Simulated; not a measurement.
# The cost of calculations on LiZnSiO

LiZnSiO has 4 atoms, and is taken here with a charge of −1 and with spin multiplicity 1. A run at the CCSD(T)/def2-SVPD level (93 basis functions) finished in 31 s, on 1 thread of an Arm Neoverse V1.

Neighbour distances: Zn–O 2.22 Å, Si–O 1.66 Å, Li–Si 2.50 Å, Li–O 1.75 Å. Single points, run with an electronic-structure code. Each one ran with 1 thread of an Arm Neoverse V1.
- PBE0 (def2-TZVPD, 151 functions; also forces): 9.9 s; energy −2151.24927 hartree, HOMO–LUMO gap 1.52 eV
- MP2 (def2-TZVPPD, 177 functions; 11 frozen orbitals): 17 s; energy −2150.33442 hartree, correlation energy −1.22714 hartree
- CCSD(T) (def2-SVPD, 93 functions; 11 frozen orbitals): 31 s; energy −2149.37697 hartree, correlation energy −0.70530 hartree

No ratio to PBE0/def2-TZVPD is drawn for MP2/def2-TZVPPD or CCSD(T)/def2-SVPD, since the runs differ in settings. The highest filled level lies above zero in at least one run, where the extra charge is then held only by the finite basis.

The CCSD(T)/def2-SVPD run was launched with `dft run input.yaml --threads 1 --pin off --max-ram 2610MiB --events-out events.jsonl --progress --plain --runs-dir runs`.

Times are wall-clock times, each measured once on a host shared with other jobs, which makes it rough. The times of the program are those of a development build of December 2026. Unless noted, its times include a search for a lower state from other starts. Results belong to these settings; their convergence is not shown here.
